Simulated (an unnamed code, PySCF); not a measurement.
# The cost of calculations on C6H7PS

C6H7PS (SMILES C=Cc1pc(C)cs1) has 15 atoms, and is taken here as neutral and with spin multiplicity 1. A run at the CCSD(T)/def2-SVP level (155 basis functions) finished in 42 s in the unnamed code, on 4 threads of an Arm Neoverse V1.

Neighbour distances: C–S 1.73 to 1.74 Å, C–P 1.73 to 1.79 Å, C–C 1.35 to 1.51 Å, C–H 1.09 to 1.10 Å. Single points, run with the unnamed code. Hardware for each run: 4 threads of an Arm Neoverse V1.
- MP2 (def2-TZVPP, 368 functions; 16 frozen orbitals): 16 s; energy −970.91117 hartree, correlation energy −1.29650 hartree
- CCSD(T) (def2-SVP, 155 functions; 16 frozen orbitals): 42 s; energy −970.26492 hartree, correlation energy −1.16258 hartree

No ratio is drawn from the two times, since the runs differ in settings.

Another geometry was used too. Neighbour distances: C–S 1.72 to 1.74 Å, C–P 1.72 to 1.78 Å, C–C 1.33 to 1.50 Å, C–H 1.08 to 1.09 Å. NMR calculation with field gradients, a triplet excitation and fields on a grid, computed with PySCF 2.14.0 (with in-house routines). Settings: pcSseg-1 (185 functions); density fitting; PBE0. Result: mean C shielding 56.6 ppm, mean H shielding 26.77 ppm, HOMO–LUMO gap 4.49 eV.

Neighbour distances: C–S 1.72 to 1.74 Å, C–P 1.72 to 1.78 Å, C–C 1.33 to 1.50 Å, C–H 1.08 to 1.09 Å. Single point, run with the unnamed code. Settings: def2-SVP (155 functions); no search from other starts. r²SCAN-D4 took 2.5 s on 4 threads of an Arm Neoverse V1. Result: energy −971.78005 hartree.

The CCSD(T)/def2-SVP run was launched with `dft run input.yaml --threads 4 --pin off --max-ram 7830MiB --events-out events.jsonl --progress --plain --runs-dir runs`.

Times are wall-clock times, each measured once on a host shared with other jobs, which makes it rough. The times of the unnamed code are those of a development build of December 2026. Unless noted, its times include a search for a lower state from other starts. The results hold for the settings shown, and need not be converged.
